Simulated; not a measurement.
GaSiH2ClF2: results and run times by method

GaSiH2ClF2 (SMILES [F][Ga]([F])[SiH2]Cl) has 7 atoms, and is taken here as neutral and with spin multiplicity 1. A run at the CCSD(T)/def2-SVP level (106 basis functions) took 9.0 s, on 2 threads of an Intel Xeon Platinum 8259CL (Cascade Lake). Every run below took under ten seconds.

Neighbour distances: Ga–Si 2.39 Å, Ga–F 1.75 Å, Si–Cl 2.07 Å, Si–H 1.49 Å. Single points, computed with an electronic-structure code. Each run used 2 threads of an Intel Xeon Platinum 8259CL (Cascade Lake).

Method   Basis                       Energy (hartree)  Correlation energy (hartree)  Wall time  Notes
MP2      def2-TZVPP (222 functions)  −2873.01381       −1.02763                      6.6 s      21 frozen orbitals
CCSD(T)  def2-SVP (106 functions)    −2872.06363       −0.84577                      9.0 s      21 frozen orbitals

No ratio is drawn from the two times, since the runs differ in settings.

Another geometry was used too. Neighbour distances: Ga–Si 2.41 Å, Ga–F 1.78 Å, Si–Cl 1.99 Å, Si–H 1.46 to 1.47 Å. Single point, run with an electronic-structure code. Settings: def2-SVP (106 functions); no search from other starts. r²SCAN-D4 took 1.9 s on 2 threads of an Intel Xeon Platinum 8259CL (Cascade Lake). Result: energy −2874.78420 hartree, HOMO–LUMO gap 5.35 eV.

The CCSD(T)/def2-SVP run was launched with:
    dft run input.yaml --threads 2 --pin off --max-ram 4350MiB --events-out events.jsonl --progress --plain --runs-dir runs

Times are wall-clock times, each measured once on a shared host, where other jobs can slow it. The times of the program are those of a development build of December 2026. Unless noted, its times include a search for a lower state from other starts. Results belong to these settings; their convergence is not shown here.
